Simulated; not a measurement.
How long does HSE06 take for Sr3Pb5Se8?

The system is a periodic cell of composition Sr3Pb5Se8. A run at the HSE06 level (64 atoms, 1×1×1 k mesh) finished in 61 s, on one NVIDIA GB300 GPU and 8 threads of an Arm Neoverse V2. Every run below took under five minutes.

Cell: 64 atoms, space group P1, edges of 12.279 Å, angles of 90°, 28.93 Å³ per atom. Single point with forces, populations and analysis of states, run with an electronic-structure code. Settings: plane waves to 420 eV with PAW; a 1×1×1 k mesh; no spin polarisation. HSE06 took 61 s on one NVIDIA GB300 GPU and 8 threads of an Arm Neoverse V2. Result: gap 1.68 eV, largest force 0.288 eV/Å.

Starting cell: 64 atoms, space group P1, edges of 12.272 Å, angles of 90°, 28.88 Å³ per atom. Relaxation of the atoms and part of the cell, computed with an electronic-structure code. Further output: populations. Settings: plane waves to 420 eV with PAW; a 1×1×1 shifted k mesh; no spin polarisation; symmetry off. PBEsol took 9.5 s on one NVIDIA GB300 GPU and 8 threads of an Arm Neoverse V2. Result: relaxed volume 28.93 Å³/atom, gap 1.84 eV.

The HSE06 run was launched with:
    dft run in.yaml --threads 8 --pin off --max-ram 118750MiB --runs-dir r --events-out ev --progress --plain --backend cuda --devices 0,

Each time is the wall time of a single run on a host shared with other jobs, which makes it rough. Other jobs may have used the GPU too. The times of the program are those of a development build of December 2026. Gaps are read on the k mesh, which can miss the band edges. Results belong to these settings; their convergence is not shown here.
